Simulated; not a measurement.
What BLYP and B3LYP cost for AlSiNH8

AlSiNH8 has 11 atoms, and is taken here as neutral and with spin multiplicity 1. A geometry optimisation at the B3LYP-D4/6-31G* level (69 basis functions) finished in 40 s, on 1 thread of an Arm Neoverse V1. Every run below took under a minute.

Neighbour distances at the start: Si–N 1.75 Å, Si–H 1.48 to 1.49 Å, Al–H 1.57 to 1.59 Å, N–H 1.01 to 1.04 Å. No bond of normal length joins AlH3 and SiNH5, which come within 1.87 Å. Geometry optimisation, computed with an electronic-structure code. Settings: 6-31G* (69 functions). B3LYP-D4 took 40 s on 1 thread of an Arm Neoverse V1. Result: energy −591.52063 hartree, dipole 5.20 D.

Neighbour distances at the start: Si–N 1.77 Å, Si–H 1.50 to 1.51 Å, Al–H 1.58 to 1.60 Å, N–H 1.03 to 1.05 Å. No bond of normal length joins AlH3 and SiNH5, which come within 1.87 Å. Geometry optimisation, run with an electronic-structure code. Settings: 6-31G* (69 functions). BLYP took 30 s on 1 thread of an Arm Neoverse V2. Result: energy −591.40823 hartree, dipole 5.21 D.

The B3LYP-D4 run was launched with:
    dft run input.yaml --threads 1 --pin off --max-ram 2048MiB --backend cpu --events-out ev --progress --plain --runs-dir out

Times are wall-clock times, each measured once on a host shared with other jobs, which makes it rough. The times of the program are those of a development build of December 2026. Unless noted, its times include a search for a lower state from other starts. Results belong to these settings; their convergence is not shown here.
